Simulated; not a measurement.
# AlH4SF at 2 levels of theory: results, times and hardware

AlH4SF has 7 atoms, and is taken here as neutral and with spin multiplicity 1. A geometry optimisation at the B3LYP/def2-SVP level (70 basis functions) finished in 52 s, on 1 thread of an Arm Neoverse V1.

Neighbour distances at the start: Al–F 1.69 Å, S–H 1.36 to 1.39 Å, Al–H 1.57 to 1.58 Å. No bond of normal length joins AlH2F and H2S, which come within 2.13 Å. Geometry optimisation, run with an electronic-structure code. Settings: def2-SVP (70 functions). B3LYP took 52 s on 1 thread of an Arm Neoverse V1. Result: energy −742.69652 hartree, dipole 3.62 D.

Neighbour distances at the start: Al–F 1.70 Å, S–H 1.37 to 1.39 Å, Al–H 1.59 Å. No bond of normal length joins AlH2F and H2S, which come within 2.12 Å. Geometry optimisation, run with an electronic-structure code. Settings: def2-SVP (70 functions). PBE-D4 took 15 s on 1 thread of an Intel Xeon 6975P-C (Granite Rapids). Result: energy −742.23786 hartree, dipole 3.44 D.

The B3LYP run was launched with `dft run input.yaml --threads 1 --pin off --max-ram 2048MiB --backend cpu --events-out ev --progress --plain --runs-dir out`.

Times are wall-clock times, each measured once on a shared host, where other jobs can slow it. The times of the program are those of a development build of December 2026. Unless noted, its times include a search for a lower state from other starts. Results belong to these settings; their convergence is not shown here.
